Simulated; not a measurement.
# What HF and r²SCAN cost for CH4ClSi2

CH4ClSi2 (SMILES [SiH2]C=[SiH]Cl) has 8 atoms, and is taken here as neutral and with spin multiplicity 2. A run at the r²SCAN-D4/def2-SVP level (88 basis functions) took 1.4 s, on 2 threads of an Intel Xeon 6975P-C (Granite Rapids).

Neighbour distances: Si–Cl 2.04 Å, Si–C 1.79 to 1.81 Å, Si–H 1.45 Å, C–H 1.09 Å. Single points, computed with an electronic-structure code. Settings: unrestricted. Each one ran with 2 threads of an Intel Xeon 6975P-C (Granite Rapids).

| Method | Basis | Energy (hartree) | Wall time | Notes |
| --- | --- | --- | --- | --- |
| r²SCAN-D4 | def2-SVP (88 functions) | −1079.19188 | 1.4 s | no search from other starts |
| HF | STO-3G (36 functions) | −1065.46223 | 0.22 s |  |

No cost ratio is given, since the runs differ in settings. ⟨S²⟩ of the unrestricted determinant reaches 1.31, against 0.75 for a pure spin state.

The r²SCAN-D4/def2-SVP run was launched with `dft run input.yaml --threads 2 --pin off --max-ram 4350MiB --events-out events.jsonl --progress --plain --runs-dir runs`.

Each time is the wall time of a single run on a shared host, where other jobs can slow it. The program was a development build of December 2026, and later builds may differ in speed. Unless noted, its times include a search for a lower state from other starts. The results hold for the settings shown, and need not be converged.
